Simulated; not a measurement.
# C3H4BNS: results and run times by method

C3H4BNS (SMILES Bc1cscn1) has 10 atoms, and is taken here as neutral and with spin multiplicity 1. A run at the CCSD(T)/def2-SVP level (108 basis functions) finished in 20 s, on 2 threads of an AMD EPYC (Zen 3). Every run below took under a minute.

Neighbour distances include: C–S 1.72 to 1.77 Å, C–N 1.30 to 1.40 Å, C–C 1.40 Å, B–C 1.54 Å. Single points, run with an electronic-structure code. Each run used 2 threads of an AMD EPYC (Zen 3).

| Method | Basis | Energy (hartree) | Correlation energy (hartree) | Wall time | Notes |
| --- | --- | --- | --- | --- | --- |
| MP2 | def2-TZVPP (253 functions) | −593.58760 | −0.94346 | 17 s | 10 frozen orbitals |
| CCSD(T) | def2-SVP (108 functions) | −593.12334 | −0.83916 | 20 s | 10 frozen orbitals |

No cost ratio is given, since the runs differ in settings.

Another geometry was used too. Neighbour distances include: C–S 1.71 to 1.75 Å, C–N 1.27 to 1.37 Å, C–C 1.38 Å, B–C 1.54 Å. Single point, run with an electronic-structure code. Settings: def2-SVP (108 functions); no search from other starts. r²SCAN-D4 took 4.2 s on 2 threads of an AMD EPYC (Zen 3). Result: energy −594.07466 hartree, HOMO–LUMO gap 4.03 eV.

The CCSD(T)/def2-SVP run was launched with `dft run input.yaml --threads 2 --pin off --max-ram 5220MiB --events-out events.jsonl --progress --plain --runs-dir runs`.

Times are wall-clock times, each measured once on a host shared with other jobs, which makes it rough. The times of the program are those of a development build of December 2026. Unless noted, its times include a search for a lower state from other starts. The results hold for the settings shown, and need not be converged.
